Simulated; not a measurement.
# The cost of calculations on Si2H4SOF2

Si2H4SOF2 (SMILES O[SiH2]S[SiH](F)F) has 10 atoms, and is taken here as neutral and with spin multiplicity 1. A run at the CCSD(T)/def2-TZVPP level (275 basis functions) finished in 69 s, on 4 threads of an Intel Xeon 6975P-C (Granite Rapids). Every run below took under five minutes.

Neighbour distances include: Si–S 2.11 to 2.15 Å, Si–F 1.58 Å, Si–O 1.64 Å, Si–H 1.47 to 1.48 Å. Single points, computed with an electronic-structure code. Each run used 4 threads of an Intel Xeon 6975P-C (Granite Rapids).

| Method | Basis | Energy (hartree) | Correlation energy (hartree) | HOMO–LUMO gap (eV) | Dipole (D) | Wall time | Notes |
| --- | --- | --- | --- | --- | --- | --- | --- |
| PBE-D4 | def2-TZVPP (275 functions) | −1254.16105 | – | 5.95 | 2.39 | 1.7 s | also forces |
| r²SCAN-D4 | def2-TZVPP (275 functions) | −1254.70748 | – | 6.66 | 2.44 | 2.9 s | also forces |
| B3LYP-D4 | def2-TZVPP (275 functions) | −1254.97234 | – | 7.56 | 2.48 | 3.6 s | also forces |
| PBE0-D4 | def2-TZVPP (275 functions) | −1254.25146 | – | 8.06 | – | 2.4 s |  |
| ωB97X-V | def2-TZVPP (275 functions) | −1254.65347 | – | 12.43 | – | 5.5 s |  |
| B2PLYP | def2-TZVPP (275 functions) | −1254.38305 | – | – | – | 3.9 s | 18 frozen orbitals |
| MP2 | def2-QZVPP (501 functions) | −1253.18290 | −1.25461 | – | – | 15 s | 18 frozen orbitals |
| CCSD(T) | def2-TZVPP (275 functions) | −1253.11312 | −1.22832 | – | – | 69 s | 18 frozen orbitals |

With matching settings and hardware, r²SCAN-D4/def2-TZVPP took about 1.7 times as long as PBE-D4/def2-TZVPP, and B3LYP-D4/def2-TZVPP about 2.1 times. No ratio to PBE-D4/def2-TZVPP is drawn for the other higher levels, since the runs differ in settings.

The CCSD(T)/def2-TZVPP run was launched with `dft run in.yaml --threads 4 --pin off --events-out ev --progress --plain --max-ram 10444MiB`.

Times are wall-clock times, each measured once on a shared host, where other jobs can slow it. The program was a development build of December 2026, and later builds may differ in speed. Unless noted, its times include a search for a lower state from other starts. The results hold for the settings shown, and need not be converged.
